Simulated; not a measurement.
# AlNSO at 2 levels of theory: results, times and hardware

AlNSO (SMILES [Al][O]N=S) has 4 atoms, and is taken here as neutral and with spin multiplicity 3, which need not be its ground state. A run at the r²SCAN-D4/def2-SVP level (64 basis functions) finished in 3.9 s, on 1 thread of an Arm Neoverse V2. Every run below took under ten seconds.

Neighbour distances: N–S 1.56 Å, Al–O 1.64 Å, N–O 1.36 Å. Single points, run with an electronic-structure code. Settings: unrestricted. Each one ran with 1 thread of an Arm Neoverse V2.
- r²SCAN-D4 (def2-SVP, 64 functions; no search from other starts): 3.9 s; energy −770.07370 hartree
- HF (STO-3G, 28 functions): 0.80 s; energy −759.68405 hartree

No ratio is drawn from the two times, since the runs differ in settings.

The r²SCAN-D4/def2-SVP run was launched with `dft run input.yaml --threads 1 --pin off --max-ram 2610MiB --events-out events.jsonl --progress --plain --runs-dir runs`.

Each time is the wall time of a single run on a shared host, where other jobs can slow it. The program was a development build of December 2026, and later builds may differ in speed. Unless noted, its times include a search for a lower state from other starts. The results hold for the settings shown, and need not be converged.
